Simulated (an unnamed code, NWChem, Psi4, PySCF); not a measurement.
How long does MP2 take for PH3S?

PH3S (SMILES [PH3]=S) has 5 atoms, and is taken here as neutral and with spin multiplicity 1.

Neighbour distances: P–S 1.91 Å, P–H 1.39 Å. Single points, run with the unnamed code. Settings: STO-3G (21 functions). Each one ran with 1 thread of an Intel Xeon 6975P-C (Granite Rapids).

Method    Energy (hartree)  Correlation energy (hartree)  Wall time  Notes
BLYP      −732.88490        –                             0.56 s
PBE       −732.61129        –                             0.56 s
r²SCAN    −732.93879        –                             1.3 s
HF        −731.73063        –                             0.10 s
HSE06     −732.70318        –                             0.68 s
PBE0      −732.71724        –                             0.56 s
ωB97M-V   −733.02776        –                             6.6 s
B2PLYP    −732.64064        –                             0.74 s     10 frozen orbitals
MP2       −731.79128        −0.06065                      0.12 s     10 frozen orbitals
RPA@PBE   −731.85978        −0.15344                      0.78 s     10 frozen orbitals
CCSD(T)   −731.81654        −0.08591                      0.14 s     10 frozen orbitals
CCSDT     −731.81703        −0.08641                      0.16 s     10 frozen orbitals
CCSDT(Q)  −731.81705        −0.08642                      0.20 s     10 frozen orbitals
CCSDTQ    −731.81703        −0.08640                      1.8 s      10 frozen orbitals
full CI   −731.81701        –                             1.7 s      10 frozen orbitals

On like hardware and at like settings, ωB97M-V took about 5.2 times as long as r²SCAN, and full CI about 1.3 times. No ratio to r²SCAN is drawn for the other higher levels, because of different settings or a very short run. CCSDTQ lies 0.49 millihartree below CCSD(T).

The geometry is the same as above. Single points, run with Psi4 1.11.

Method   Basis                        Energy (hartree)  Correlation energy (hartree)  HOMO–LUMO gap (eV)  Dipole (D)  Hardware                                               Notes
SOGGA11  aug-cc-pVTZ (169 functions)  −741.35760        –                             3.23                3.47        1 thread, Intel Xeon Platinum 8488C (Sapphire Rapids)  density fitting
B3LYP    6-31G* (44 functions)        −741.33076        –                             6.66                3.87        1 thread, AMD EPYC 7R43 (Zen 3)                        Cartesian functions; also forces
MP2      6-311+G** (78 functions)     −743.17807        −0.25840                      –                   –           1 thread, AMD EPYC 7B13 (Zen 3)                        10 frozen orbitals; ZORA; density fitting; density fitting for correlation
CISD     6-31+G** (61 functions)      −740.22326        −0.25329                      –                   –           1 thread, AMD EPYC 7R43 (Zen 3)                        10 frozen orbitals; Cartesian functions
CCSD(T)  cc-pVDZ (51 functions)       −740.32031        −0.31551                      –                   –           1 thread, Intel Xeon 6975P-C (Granite Rapids)          no frozen orbitals

No ratio to SOGGA11/aug-cc-pVTZ is drawn for the higher levels, since the runs differ in hardware and settings.

The geometry is the same as above. Single points, run with PySCF 2.14.0. Settings: STO-6G (21 functions). Each run used 1 thread of an Arm Neoverse V2.

Method    Energy (hartree)  Correlation energy (hartree)  HOMO–LUMO gap (eV)  Dipole (D)  Notes
PBE       −738.28195        –                             5.96                3.27
r²SCAN    −738.61337        –                             6.54                3.45
PBE0      −738.37507        –                             8.51                3.70
B2PLYP    −738.29515        –                             –                   –           10 frozen orbitals
MP2       −737.41910        −0.06137                      –                   –           10 frozen orbitals
CISD      −737.43960        −0.08187                      –                   –           10 frozen orbitals
CCSD(T)   −737.44458        −0.08684                      –                   –           10 frozen orbitals
CCSDT(Q)  −737.44510        −0.08737                      –                   –           10 frozen orbitals

No ratio to PBE is drawn for the higher levels, because of a very short run. CCSDT(Q) lies 0.52 millihartree below CCSD(T).

The geometry is the same as above. Single points, run with NWChem 7.3.0.

Method   Basis                       Energy (hartree)  Correlation energy (hartree)  HOMO–LUMO gap (eV)  Dipole (D)  Hardware                         Notes
PBE      6-31G** (51 functions)      −740.95416        –                             5.01                3.73        1 thread, AMD EPYC 9R45 (Zen 5)  also forces
S12h     Sadlej pVTZ (91 functions)  −741.45348        –                             6.77                4.06        1 thread, AMD EPYC 7B13 (Zen 3)  density fitting; also forces
MP4      MINI (21 functions)         −736.11442        −0.06125                      –                   –           1 thread, AMD EPYC 9R45 (Zen 5)  11 frozen orbitals; unrestricted
CCSD(T)  6-311G (51 functions)       −741.75044        −0.15378                      –                   –           1 thread, AMD EPYC 7B13 (Zen 3)  10 frozen orbitals; DKH3

No ratio to PBE/6-31G** is drawn for S12h, MP4/MINI or CCSD(T)/6-311G, since the runs differ in hardware or settings.

The MP2/6-311+G** run was launched with:
    python h3ps_ase.py

Times are wall-clock times, each measured once on a host shared with other jobs, which makes it rough. The unnamed code was a development build of December 2026, and later builds may differ in speed. Unless noted, its times include a search for a lower state from other starts. Results belong to these settings; their convergence is not shown here.
